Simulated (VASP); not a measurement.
# What PBEsol and r²SCAN cost for O

The system is a crystal of composition O. A run at the r²SCAN level (1 atom, 19×19×19 k mesh) needed 15 s in VASP, with 1 MPI rank on an Intel Xeon 6975P-C (Granite Rapids). Every run below took under a minute.

Cell: 1 atom, space group Im-3m, edges of 2.150 Å, angles of 109.5°, 7.65 Å³ per atom. Single points, run with VASP 6.6.1. Settings: no spin polarisation.

| Method | Basis | k mesh | Gap (eV) | Pressure (GPa) | Wall time | Hardware | Notes |
| --- | --- | --- | --- | --- | --- | --- | --- |
| PBEsol | PAW (O), 600 eV | 24×24×24 | none | −8.1 | 33 s | 1 MPI rank, Intel Xeon (Emerald Rapids) | also fields on a grid |
| r²SCAN | PAW (O), 520 eV | 19×19×19 | none | −3.7 | 15 s | 1 MPI rank, Intel Xeon 6975P-C (Granite Rapids) |  |

No ratio is drawn from the two times, since the runs differ in hardware and settings. The time of r²SCAN includes a first step with PBE, which took 3.6 s.

Each step of the r²SCAN run was launched with `mpirun -np 1 vasp_std > vasp.out`.

Each time is the wall time of a single run on a shared host, where other jobs can slow it. Results belong to these settings; their convergence is not shown here.
